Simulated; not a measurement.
# What HF and r²SCAN cost for CH2AlF2

CH2AlF2 has 6 atoms, and is taken here with a charge of +1 and with spin multiplicity 1. A run at the r²SCAN-D4/def2-SVP level (70 basis functions) needed 3.3 s, on 1 thread of an AMD EPYC (Zen 3).

Neighbour distances: Al–F 1.98 Å, Al–C 1.84 Å, F–H 0.95 to 0.96 Å. No bond of normal length joins CHAlF and HF, which come within 1.76 Å. Single points, run with an electronic-structure code. Each one ran with 1 thread of an AMD EPYC (Zen 3).

| Method | Basis | Energy (hartree) | Wall time | Notes |
| --- | --- | --- | --- | --- |
| r²SCAN-D4 | def2-SVP (70 functions) | −480.48227 | 3.3 s | no search from other starts |
| HF | STO-3G (26 functions) | −473.17606 | 0.58 s |  |

No cost ratio is given, since the runs differ in settings.

The r²SCAN-D4/def2-SVP run was launched with `dft run input.yaml --threads 1 --pin off --max-ram 2610MiB --events-out events.jsonl --progress --plain --runs-dir runs`.

Times are wall-clock times, each measured once on a shared host, where other jobs can slow it. The times of the program are those of a development build of December 2026. Unless noted, its times include a search for a lower state from other starts. Results belong to these settings; their convergence is not shown here.
